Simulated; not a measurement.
# SnSi2H6 at 4 levels of theory: results, times and hardware

SnSi2H6 (SMILES [SiH3][Sn][SiH3]) has 9 atoms, and is taken here as neutral and with spin multiplicity 3, which need not be its ground state. A run at the CCSD(T)/def2-TZVP level (160 basis functions) needed 2.1 min, on 2 threads of an Intel Xeon Platinum 8259CL (Cascade Lake). Every run below took under five minutes.

Neighbour distances: Sn–Si 2.58 Å, Si–H 1.46 to 1.47 Å. Single points, run with an electronic-structure code. Settings: unrestricted. Each run used 2 threads of an Intel Xeon Platinum 8259CL (Cascade Lake).

| Method | Basis | Energy (hartree) | Wall time | Notes |
| --- | --- | --- | --- | --- |
| r²SCAN-D4 | def2-SVP (92 functions) | −796.67706 | 3.9 s | no search from other starts; core potential |
| HF | STO-3G (51 functions) | −6537.98745 | 1.2 s |  |

No ratio is drawn from the two times, since the runs differ in settings.

Another geometry was used too. Neighbour distances: Sn–Si 2.58 Å, Si–H 1.49 to 1.50 Å. Single point, run with an electronic-structure code. Settings: def2-TZVP (160 functions); unrestricted; core potential. CCSD(T) (14 frozen orbitals) took 2.1 min on 2 threads of an Intel Xeon Platinum 8259CL (Cascade Lake). Result: energy −795.29681 hartree, correlation energy −0.59077 hartree.

Another geometry was used too. Neighbour distances: Sn–Si 2.65 Å, Si–H 1.50 Å. Single point, run with an electronic-structure code. Settings: def2-TZVPD (196 functions); unrestricted; core potential. PBE0 took 16 s on 2 threads of an Intel Xeon Platinum 8259CL (Cascade Lake). Result: energy −796.60096 hartree.

The CCSD(T)/def2-TZVP run was launched with `dft run input.yaml --threads 2 --pin off --max-ram 4350MiB --events-out events.jsonl --progress --plain --runs-dir runs`.

Each time is the wall time of a single run on a shared host, where other jobs can slow it. The times of the program are those of a development build of December 2026. Unless noted, its times include a search for a lower state from other starts. The results hold for the settings shown, and need not be converged.
